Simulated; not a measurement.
# Timings for CH4BNS: PBE, CCSD(T) and more

CH4BNS has 8 atoms, and is taken here as neutral and with spin multiplicity 1. A run at the CCSD(T)/def2-TZVPP level (191 basis functions) needed 41 s, on 2 threads of an Arm Neoverse V2.

Neighbour distances include: C–S 1.69 Å, C–N 1.27 Å, B–N 1.61 Å, B–C 1.59 Å. Single points, run with an electronic-structure code. Settings: def2-TZVPP (191 functions). Each one ran with 2 threads of an Arm Neoverse V2.

| Method | Energy (hartree) | Correlation energy (hartree) | HOMO–LUMO gap (eV) | Wall time | Notes |
| --- | --- | --- | --- | --- | --- |
| PBE-D4 | −517.99592 | – | – | 1.9 s |  |
| r²SCAN-D4 | −518.21990 | – | – | 4.0 s |  |
| B3LYP-D4 | −518.35223 | – | – | 2.7 s |  |
| PBE0-D4 | −518.03596 | – | 6.62 | 2.5 s |  |
| ωB97M-V | −518.24325 | – | – | 8.0 s |  |
| CCSD(T) | −517.57883 | −0.71346 | – | 41 s | 8 frozen orbitals |

At the same numerical settings on the same kind of machine, r²SCAN-D4 took about 2.1 times as long as PBE-D4, ωB97M-V about 4.3 times and CCSD(T) about 22 times.

The CCSD(T) run was launched with `dft run in.yaml --threads 2 --pin off --events-out ev --progress --plain --max-ram 4352MiB`.

Each time is the wall time of a single run on a host shared with other jobs, which makes it rough. The times of the program are those of a development build of December 2026. Unless noted, its times include a search for a lower state from other starts. The results hold for the settings shown, and need not be converged.
